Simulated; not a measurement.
# How long does PBE-QIDH take for B4?

B4 has 4 atoms, and is taken here with a charge of +1 and with spin multiplicity 2. A run at the PBE-QIDH/def2-TZVP level (124 basis functions) finished in 2.7 s, on 4 threads of an Arm Neoverse V1, building on an earlier run. Every run below took under ten seconds.

Neighbour distances: B–B 1.50 to 1.62 Å. Single points, run with an electronic-structure code. Settings: def2-TZVP (124 functions); unrestricted; no search from other starts; started from an earlier run. Each one ran with 4 threads of an Arm Neoverse V1.

| Method | Energy (hartree) | Wall time | Notes |
| --- | --- | --- | --- |
| PBE-D4 | −98.61407 | 1.1 s | also forces |
| r²SCAN-D4 | −98.70189 | 4.1 s |  |
| CAM-B3LYP-D4 | −98.67345 | 2.5 s |  |
| PBE0-D4 | −98.61898 | 2.1 s |  |
| PBE-QIDH | −98.58228 | 2.7 s | 4 frozen orbitals |

No ratio to PBE-D4 is drawn for the higher levels, since the runs differ in settings. ⟨S²⟩ of the unrestricted determinant reaches 0.96, against 0.75 for a pure spin state.

The PBE-QIDH run was launched with `dft run in.yaml --threads 4 --pin off --events-out ev --progress --plain --max-ram 3916MiB`.

Each time is the wall time of a single run on a host shared with other jobs, which makes it rough. The times of the program are those of a development build of December 2026. Results belong to these settings; their convergence is not shown here.
